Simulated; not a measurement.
What PBE and r²SCAN cost for Mn3B2

The system is a crystal of composition Mn3B2. A run at the r²SCAN level (5 atoms, 12×12×12 k mesh) took 2.2 min, on 1 thread of an Intel Xeon 6975P-C (Granite Rapids). Every run below took under five minutes.

Starting cell: 5 atoms, space group Immm, edges of 4.222 Å, angles of 137.2°, 115.8° and 80.2°, 8.92 Å³ per atom. Relaxation of cell and atoms, run with an electronic-structure code. Further output: populations. Settings: plane waves to 420 eV with PAW; a 12×12×12 k mesh; spin-polarised. PBE took 2.1 min on 1 thread of an Intel Xeon 6975P-C (Granite Rapids). Result: relaxed volume 8.91 Å³/atom, no gap, net moment 4.23 μB.

Another cell: 5 atoms, space group Immm, edges of 4.222 Å, angles of 137.2°, 115.8° and 80.2°, 8.91 Å³ per atom. Single point with forces, stress and populations, run with an electronic-structure code. Settings: plane waves to 500 eV with PAW; a 12×12×12 k mesh; spin-polarised. r²SCAN took 2.2 min on 1 thread of an Intel Xeon 6975P-C (Granite Rapids). Result: no gap, pressure 1.7 GPa, largest force 0.259 eV/Å, net moment 5.34 μB.

The r²SCAN run was launched with:
    dft run input.yaml --threads 1 --pin off --max-ram 2560MiB --backend cpu --events-out ev --progress --plain --runs-dir out

Each time is the wall time of a single run on a shared host, where other jobs can slow it. The times of the program are those of a development build of December 2026. With spin, its times can include a search for a lower state. Some runs may not have reached the lowest state. Results belong to these settings; their convergence is not shown here.
